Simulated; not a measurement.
# Cd2S2 at 4 levels of theory: results, times and hardware

Cd2S2 has 4 atoms, and is taken here as neutral and with spin multiplicity 3, which need not be its ground state. A run at the B3LYP-D3(BJ)-ATM/def2-TZVP level (154 basis functions) finished in 33 s, on 2 threads of an Arm Neoverse V2.

Neighbour distances: Cd–Cd 2.77 Å, Cd–S 2.46 Å. Single points, run with an electronic-structure code. Settings: def2-TZVP (154 functions); unrestricted; no search from other starts; core potential. Each run used 2 threads of an Arm Neoverse V2.

| Method | Energy (hartree) | Wall time | Notes |
| --- | --- | --- | --- |
| PBE-D4 | −1131.62382 | 6.0 s | started from an earlier run |
| r²SCAN-D4 | −1132.00842 | 35 s | started from an earlier run |
| B3LYP-D3(BJ)-ATM | −1132.09269 | 33 s |  |
| PBE0-D4 | −1131.64951 | 35 s |  |

No ratio to PBE-D4 is drawn for r²SCAN-D4, B3LYP-D3(BJ)-ATM or PBE0-D4, because of different settings or a start from an earlier run.

The B3LYP-D3(BJ)-ATM run was launched with `dft run in.yaml --threads 2 --pin off --events-out ev --progress --plain --max-ram 4352MiB`.

Each time is the wall time of a single run on a host shared with other jobs, which makes it rough. The times of the program are those of a development build of December 2026. Results belong to these settings; their convergence is not shown here.
